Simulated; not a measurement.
How long does CCSD(T) take for CH6AlNZn?

CH6AlNZn has 10 atoms, and is taken here as neutral and with spin multiplicity 1. A run at the CCSD(T)/def2-SVP level (107 basis functions) took 14 s, on 2 threads of an Arm Neoverse V1. Every run below took under a minute.

Neighbour distances include: Zn–Al 2.76 Å, Al–N 1.80 Å, Al–C 1.97 Å, Al–H 1.60 Å. Single points, run with an electronic-structure code. Each one ran with 2 threads of an Arm Neoverse V1.

Method   Basis                       Energy (hartree)  Correlation energy (hartree)  HOMO–LUMO gap (eV)  Dipole (D)  Wall time  Notes
PBE0     def2-TZVPD (222 functions)  −2117.89564       –                             5.01                1.80        11 s       also forces
MP2      def2-TZVPP (252 functions)  −2116.92688       −1.31736                      –                   –           8.1 s      12 frozen orbitals
CCSD(T)  def2-SVP (107 functions)    −2115.96180       −0.79632                      –                   –           14 s       12 frozen orbitals

No ratio to PBE0/def2-TZVPD is drawn for MP2/def2-TZVPP or CCSD(T)/def2-SVP, since the runs differ in settings.

Another geometry was used too. Neighbour distances include: Zn–Al 2.51 Å, Al–N 1.79 Å, Al–C 2.00 Å, Al–H 1.56 Å. Single point, run with an electronic-structure code. Settings: def2-SVP (107 functions); no search from other starts. r²SCAN-D4 took 2.4 s on 2 threads of an Arm Neoverse V1. Result: energy −2117.79149 hartree.

The CCSD(T)/def2-SVP run was launched with:
    dft run input.yaml --threads 2 --pin off --max-ram 4350MiB --events-out events.jsonl --progress --plain --runs-dir runs

Each time is the wall time of a single run on a shared host, where other jobs can slow it. The times of the program are those of a development build of December 2026. Unless noted, its times include a search for a lower state from other starts. Results belong to these settings; their convergence is not shown here.
